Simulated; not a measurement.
# What r²SCAN and CCSD(T) cost for VH2O3Cl

VH2O3Cl has 7 atoms, and is taken here as neutral and with spin multiplicity 1. A run at the CCSD(T)/def2-SVP level (101 basis functions) finished in 17 s, on 2 threads of an Arm Neoverse V1. Every run below took under a minute.

Neighbour distances: V–Cl 2.52 Å, V–O 1.57 to 1.77 Å, Cl–H 1.30 Å, O–H 0.96 Å. Single points, run with an electronic-structure code. Each one ran with 2 threads of an Arm Neoverse V1.

| Method | Basis | Energy (hartree) | Correlation energy (hartree) | Wall time | Notes |
| --- | --- | --- | --- | --- | --- |
| MP2 | def2-TZVPP (227 functions) | −1629.81270 | −1.60858 | 12 s | 13 frozen orbitals |
| CCSD(T) | def2-SVP (101 functions) | −1628.84169 | −1.22748 | 17 s | 13 frozen orbitals |

No cost ratio is given, since the runs differ in settings.

Another geometry was used too. Neighbour distances: V–Cl 2.24 Å, V–O 1.53 to 1.62 Å, Cl–H 1.28 Å, O–H 0.96 Å. Single point, computed with an electronic-structure code. Settings: def2-SVP (101 functions); no search from other starts. r²SCAN-D4 took 2.4 s on 2 threads of an Arm Neoverse V1. Result: energy −1630.57407 hartree, HOMO–LUMO gap 4.02 eV.

The CCSD(T)/def2-SVP run was launched with `dft run input.yaml --threads 2 --pin off --max-ram 5220MiB --events-out events.jsonl --progress --plain --runs-dir runs`.

Each time is the wall time of a single run on a host shared with other jobs, which makes it rough. The times of the program are those of a development build of December 2026. Unless noted, its times include a search for a lower state from other starts. Results belong to these settings; their convergence is not shown here.
